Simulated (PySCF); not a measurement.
# C4H13NOSi2 at 2 levels of theory: results, times and hardware

C4H13NOSi2 (SMILES [H]N=C[SiH2]O[Si](C)(C)C) has 21 atoms, and is taken here as neutral and with spin multiplicity 1. An NMR calculation at the PBE0/pcSseg-1 level (215 basis functions) finished in 65 s in PySCF, on 1 thread of an Intel Xeon at 2.7 GHz. Every run below took under five minutes.

Neighbour distances include: Si–O 1.65 to 1.68 Å, Si–C 1.87 to 1.90 Å, C–N 1.27 Å, Si–H 1.49 to 1.50 Å. NMR calculations, run with PySCF 2.14.0 (with in-house routines). Settings: pcSseg-1 (215 functions); density fitting. Each run used 1 thread of an Intel Xeon at 2.7 GHz.

| Method | Mean C shielding (ppm) | Mean H shielding (ppm) | HOMO–LUMO gap (eV) | Wall time | Notes |
| --- | --- | --- | --- | --- | --- |
| PBE0 | 134.1 | 28.65 | 6.49 | 65 s | continuum solvent, tetrahydrofuran |
| ωB97X-D | 134.8 | 28.79 | 10.18 | 82 s |  |

No cost ratio is given, since the runs differ in settings.

Times are wall-clock times, each measured once on a shared host, where other jobs can slow it. The results hold for the settings shown, and need not be converged.
